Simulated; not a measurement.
# How long does r²SCAN take for C2H7GeIn?

C2H7GeIn (SMILES [GeH3][CH2][CH2][In]) has 11 atoms, and is taken here as neutral and with spin multiplicity 1. A run at the r²SCAN-D4/def2-SVP level (121 basis functions) finished in 6.6 s, on 2 threads of an Intel Xeon at 2.5 GHz (Skylake/Cascade Lake). Every run below took under ten seconds.

Neighbour distances include: In–C 2.35 Å, Ge–C 1.96 Å, C–C 1.54 Å, Ge–H 1.50 to 1.52 Å. Single points, computed with an electronic-structure code. Each run used 2 threads of an Intel Xeon at 2.5 GHz (Skylake/Cascade Lake).

| Method | Basis | Energy (hartree) | Wall time | Notes |
| --- | --- | --- | --- | --- |
| r²SCAN-D4 | def2-SVP (121 functions) | −2347.22266 | 6.6 s | no search from other starts; core potential |
| HF | STO-3G (62 functions) | −7813.48334 | 3.3 s |  |

No ratio is drawn from the two times, since the runs differ in settings.

The r²SCAN-D4/def2-SVP run was launched with `dft run input.yaml --threads 2 --pin off --max-ram 4350MiB --events-out events.jsonl --progress --plain --runs-dir runs`.

Each time is the wall time of a single run on a host shared with other jobs, which makes it rough. The program was a development build of December 2026, and later builds may differ in speed. Unless noted, its times include a search for a lower state from other starts. Results belong to these settings; their convergence is not shown here.
